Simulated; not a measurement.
C6H8O2 at 3 levels of theory: results, times and hardware

C6H8O2 (SMILES COCC1=CCC1=O) has 16 atoms, and is taken here as neutral and with spin multiplicity 1. A run at the CCSD(T)/def2-SVP level (152 basis functions) needed 88 s, on 2 threads of an Arm Neoverse V1. Every run below took under five minutes.

Neighbour distances: C–O 1.20 to 1.41 Å, C–C 1.36 to 1.56 Å, C–H 1.09 to 1.11 Å. Single points, run with an electronic-structure code. Each one ran with 2 threads of an Arm Neoverse V1.

Method   Basis                       Energy (hartree)  Correlation energy (hartree)  Wall time  Notes
MP2      def2-TZVPP (360 functions)  −383.09820        −1.43305                      25 s       8 frozen orbitals
CCSD(T)  def2-SVP (152 functions)    −382.48966        −1.26329                      88 s       8 frozen orbitals

No ratio is drawn from the two times, since the runs differ in settings.

Another geometry was used too. Neighbour distances: C–O 1.19 to 1.41 Å, C–C 1.35 to 1.54 Å, C–H 1.07 to 1.10 Å. Single point, computed with an electronic-structure code. Settings: def2-SVP (152 functions); no search from other starts. r²SCAN-D4 took 4.2 s on 2 threads of an Arm Neoverse V1. Result: energy −383.32227 hartree, HOMO–LUMO gap 3.55 eV.

The CCSD(T)/def2-SVP run was launched with:
    dft run input.yaml --threads 2 --pin off --max-ram 5220MiB --events-out events.jsonl --progress --plain --runs-dir runs

Each time is the wall time of a single run on a host shared with other jobs, which makes it rough. The program was a development build of December 2026, and later builds may differ in speed. Unless noted, its times include a search for a lower state from other starts. The results hold for the settings shown, and need not be converged.
